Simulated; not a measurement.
# CaH2O2 at 4 levels of theory: results, times and hardware

CaH2O2 has 5 atoms, and is taken here with a charge of −1 and with spin multiplicity 2. A run at the CCSD(T)/def2-TZVPD level (134 basis functions) finished in 13 s, on 4 threads of an Intel Xeon 6975P-C (Granite Rapids), building on an earlier run. Every run below took under a minute.

Neighbour distances: Ca–O 2.03 Å, O–H 0.95 Å. Single points, run with an electronic-structure code. Settings: def2-TZVPD (134 functions); unrestricted. Each run used 4 threads of an Intel Xeon 6975P-C (Granite Rapids).

| Method | Energy (hartree) | Correlation energy (hartree) | Wall time | Notes |
| --- | --- | --- | --- | --- |
| PBE-D4 | −829.04309 | – | 0.75 s | no search from other starts; started from an earlier run |
| r²SCAN-D4 | −829.30689 | – | 1.4 s | no search from other starts; started from an earlier run |
| PBE0-D4 | −829.07708 | – | 1.1 s |  |
| CCSD(T) | −828.56548 | −0.76619 | 13 s | 7 frozen orbitals; no search from other starts; started from an earlier run |

No ratio to PBE-D4 is drawn for r²SCAN-D4, PBE0-D4 or CCSD(T), because of different settings or a start from an earlier run. The highest filled level lies above zero in at least one run, where the extra charge is then held only by the finite basis.

The CCSD(T) run was launched with `dft run in.yaml --threads 4 --pin off --events-out ev --progress --plain --max-ram 3916MiB`.

Times are wall-clock times, each measured once on a host shared with other jobs, which makes it rough. The times of the program are those of a development build of December 2026. Unless noted, its times include a search for a lower state from other starts. The results hold for the settings shown, and need not be converged.
